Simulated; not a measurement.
# The cost of calculations on Al9As9

The system is a slab of composition Al9As9. A run at the HSE06 level (18 atoms, 6×4×1 k mesh) needed 30 s, on one NVIDIA H100 GPU and 2 threads of an AMD EPYC 7R13 (Zen 3).

Cell: 18 atoms, edges of 4.050, 5.728 and 30.200 Å, angles of 90°. Single points, computed with an electronic-structure code. Settings: plane waves to 420 eV with PAW (an earlier set); no spin polarisation. Each run used one NVIDIA H100 GPU and 2 threads of an AMD EPYC 7R13 (Zen 3).

| Method | k mesh | Gap (eV) | Largest force (eV/Å) | Wall time | Notes |
| --- | --- | --- | --- | --- | --- |
| PBE | 10×8×1 | 0.98 | 0.006 | 21 s | also forces |
| HSE06 | 6×4×1 | 1.59 | – | 30 s |  |

No cost ratio is given, since the runs differ in settings.

Another structure of this composition, at the start: 18 atoms, edges of 4.004, 5.663 and 30.018 Å, angles of 90°. Relaxation of the atoms, run with an electronic-structure code. Settings: plane waves to 500 eV with PAW (an earlier set); a 5×4×1 k mesh; no spin polarisation. r²SCAN+rVV10 took 44 s on one NVIDIA H100 GPU and 2 threads of an AMD EPYC 7R13 (Zen 3). Result: gap 1.54 eV.

Each time is the wall time of a single run on a host shared with other jobs, which makes it rough. Other jobs may have used the GPU too. The program was a development build of December 2026, and later builds may differ in speed. Gaps lie between the cell's highest filled and lowest empty level on the k mesh. The results hold for the settings shown, and need not be converged.
